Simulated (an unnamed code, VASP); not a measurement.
# What r²SCAN cost for Ba3MoO6

The system is a crystal of composition Ba3MoO6. A relaxation of cell and atoms at the r²SCAN+rVV10 level (10 atoms, 4×4×4 k mesh) needed 65 s in the unnamed code, on 4 threads of an Arm Neoverse V1.

Starting cell: 10 atoms, space group R-3, edges of 6.030 Å, angles of 62.9°, 16.49 Å³ per atom. Relaxation of cell and atoms, run with the unnamed code. Settings: plane waves to 500 eV with PAW; a 4×4×4 k mesh; no spin polarisation. r²SCAN+rVV10 took 65 s on 4 threads of an Arm Neoverse V1. Result: relaxed volume 16.66 Å³/atom, gap 2.56 eV.

Starting cell: 10 atoms, space group R-3, edges of 6.306 Å, angles of 60.9°, 18.09 Å³ per atom. Relaxation of cell and atoms, run with VASP 6.6.1. Settings: plane waves to 600 eV with PAW (Ba_sv, Mo_sv, O); a 4×4×4 k mesh; no spin polarisation; PBEsol. Result: relaxed volume 16.79 Å³/atom, gap 2.16 eV.

The r²SCAN+rVV10 run was launched with `dft run input.yaml --threads 4 --pin off --max-ram 4608MiB --backend cpu --events-out ev --progress --plain --runs-dir out`.

Times are wall-clock times, each measured once on a shared host, where other jobs can slow it. The unnamed code was a development build of December 2026, and later builds may differ in speed. Gaps are read on the k mesh, which can miss the band edges. Results belong to these settings; their convergence is not shown here.
